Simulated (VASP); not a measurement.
# What PBE and HSE06 cost for C62N

The system is a supercell of composition C62N with a charge of −1 per cell. A run at the HSE06 level (63 atoms, 1×1×1 k mesh) took 11 min in VASP, on one NVIDIA H100 GPU and 4 MPI ranks on an AMD EPYC 7R13 (Zen 3).

Cell: 63 atoms, edges of 7.143 Å, angles of 90°, 5.79 Å³ per atom. Single points with forces, stress and populations, computed with VASP 6.6.1. Settings: a 1×1×1 k mesh; spin-polarised; total moment held.

| Method | Basis | Largest force (eV/Å) | Net moment (μB) | Wall time | Hardware | Notes |
| --- | --- | --- | --- | --- | --- | --- |
| PBE | PAW (C, N), 520 eV | 0.017 | 2.00 | 3.6 min | 1 MPI rank, Intel Xeon |  |
| r²SCAN | PAW (C, N), 580 eV | 0.066 | 2.00 | 13 min | 1 MPI rank, Intel Xeon | also field gradients |
| HSE06 | PAW (C, N), 520 eV | 0.266 | 2.00 | 11 min | 1 × NVIDIA H100 + 4 MPI ranks, AMD EPYC 7R13 (Zen 3) | PRECFOCK = Fast; also field gradients |

No ratio to PBE is drawn for r²SCAN or HSE06, since the runs differ in hardware or settings. The times of r²SCAN and HSE06 include a first step with PBE, which took 4.7 min and 2.1 min. A busy host probably lengthened the run of HSE06.

Each step of the HSE06 run was launched with `mpirun -np 4 vasp_std > vasp.out`.

Times are wall-clock times, each measured once on a shared host, where other jobs can slow it. Other jobs may have used the GPU too. The 1×1×1 mesh is coarse, and a denser one would cost more. Results belong to these settings; their convergence is not shown here.
